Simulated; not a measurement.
# What r²SCAN and PBE0 cost for BGeHO

BGeHO (SMILES O=[B][GeH]) has 4 atoms, and is taken here as neutral and with spin multiplicity 3, which need not be its ground state. A run at the PBE0/def2-TZVPD level (140 basis functions) finished in 8.1 s, on 1 thread of an Arm Neoverse V2.

Neighbour distances: B–Ge 2.11 Å, B–O 1.21 Å, Ge–H 1.59 Å. Single point, run with an electronic-structure code. Settings: def2-TZVPD (140 functions); unrestricted. PBE0 took 8.1 s on 1 thread of an Arm Neoverse V2. Result: energy −2177.28849 hartree.

Another geometry was used too. Neighbour distances: B–Ge 2.10 Å, B–O 1.19 Å, Ge–H 1.60 Å. Single point, computed with an electronic-structure code. Settings: def2-SVP (65 functions); unrestricted; no search from other starts. r²SCAN-D4 took 3.0 s on 1 thread of an Arm Neoverse V2. Result: energy −2177.23218 hartree.

The PBE0/def2-TZVPD run was launched with `dft run input.yaml --threads 1 --pin off --max-ram 2610MiB --events-out events.jsonl --progress --plain --runs-dir runs`.

Times are wall-clock times, each measured once on a host shared with other jobs, which makes it rough. The program was a development build of December 2026, and later builds may differ in speed. Unless noted, its times include a search for a lower state from other starts. The results hold for the settings shown, and need not be converged.
